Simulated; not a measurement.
# Timings for C2H4Cl2OSi: LDA, CCSD(T) and more

C2H4Cl2OSi (SMILES ClC1(Cl)OC[SiH2]1) has 10 atoms, and is taken here as neutral and with spin multiplicity 1. A run at the CCSD(T)/def2-TZVPP level (275 basis functions) needed 4.5 min, on 4 threads of an Arm Neoverse V2.

Neighbour distances include: C–Cl 1.76 to 1.80 Å, Si–C 1.90 to 1.91 Å, C–O 1.39 to 1.46 Å, Si–H 1.48 Å. Single points, run with an electronic-structure code. Hardware for each run: 4 threads of an Arm Neoverse V2.

| Method | Basis | Energy (hartree) | Correlation energy (hartree) | HOMO–LUMO gap (eV) | Dipole (D) | Wall time | Notes |
| --- | --- | --- | --- | --- | --- | --- | --- |
| LDA | def2-TZVPP (275 functions) | −1358.41206 | – | 4.90 | – | 1.6 s |  |
| BLYP-D4 | def2-TZVPP (275 functions) | −1363.75549 | – | 4.98 | – | 2.7 s |  |
| B97M-V | def2-TZVPP (275 functions) | −1363.45331 | – | 5.53 | – | 13 s |  |
| r²SCAN-D4 | def2-TZVPP (275 functions) | −1363.62284 | – | 5.54 | 3.38 | 6.5 s | also forces |
| CAM-B3LYP-D4 | def2-TZVPP (275 functions) | −1363.76204 | – | 9.53 | – | 5.0 s |  |
| HSE06-D4 | def2-TZVPP (275 functions) | −1363.17222 | – | 6.41 | – | 4.9 s |  |
| PBE0-D4 | def2-TZVPP (275 functions) | −1363.20229 | – | 7.19 | – | 4.5 s |  |
| B2PLYP | def2-TZVPP (275 functions) | −1363.28746 | – | – | – | 7.0 s | 18 frozen orbitals |
| MP2 | def2-QZVPP (501 functions) | −1362.09159 | −1.15290 | – | – | 27 s | 18 frozen orbitals |
| RPA@PBE | def2-TZVPP (275 functions) | −1362.55207 | −1.73463 | – | – | 6.0 s | 18 frozen orbitals |
| CCSD(T) | def2-TZVPP (275 functions) | −1362.06527 | −1.16794 | – | – | 4.5 min | 18 frozen orbitals |

At the same numerical settings on the same kind of machine, B2PLYP/def2-TZVPP took about 4.2 times as long as LDA/def2-TZVPP, RPA@PBE/def2-TZVPP about 3.6 times and CCSD(T)/def2-TZVPP about 160 times. No ratio to LDA/def2-TZVPP is drawn for r²SCAN-D4/def2-TZVPP or MP2/def2-QZVPP, since the runs differ in settings.

The CCSD(T)/def2-TZVPP run was launched with `dft run in.yaml --threads 4 --pin off --events-out ev --progress --plain --max-ram 10444MiB`.

Times are wall-clock times, each measured once on a host shared with other jobs, which makes it rough. The times of the program are those of a development build of December 2026. Unless noted, its times include a search for a lower state from other starts. The results hold for the settings shown, and need not be converged.
